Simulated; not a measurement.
# The cost of calculations on InPH3F3

InPH3F3 has 8 atoms, and is taken here as neutral and with spin multiplicity 3, which need not be its ground state. A run at the PBE0-D4/def2-TZVP level (198 basis functions) took 25 s, on 4 threads of an AMD EPYC 7R43 (Zen 3).

Neighbour distances: In–P 2.74 Å, In–F 1.96 Å, P–H 1.42 Å. Single points, run with an electronic-structure code. Settings: def2-TZVP (198 functions); unrestricted; no search from other starts; core potential. Each run used 4 threads of an AMD EPYC 7R43 (Zen 3).

| Method | Energy (hartree) | Wall time | Notes |
| --- | --- | --- | --- |
| PBE-D4 | −832.43496 | 11 s | started from an earlier run |
| r²SCAN-D4 | −832.78323 | 22 s | started from an earlier run |
| PBE0-D4 | −832.42473 | 25 s |  |

No ratio to PBE-D4 is drawn for r²SCAN-D4 or PBE0-D4, because of different settings or a start from an earlier run.

The PBE0-D4 run was launched with `dft run in.yaml --threads 4 --pin off --events-out ev --progress --plain --max-ram 3916MiB`.

Each time is the wall time of a single run on a shared host, where other jobs can slow it. The program was a development build of December 2026, and later builds may differ in speed. Results belong to these settings; their convergence is not shown here.
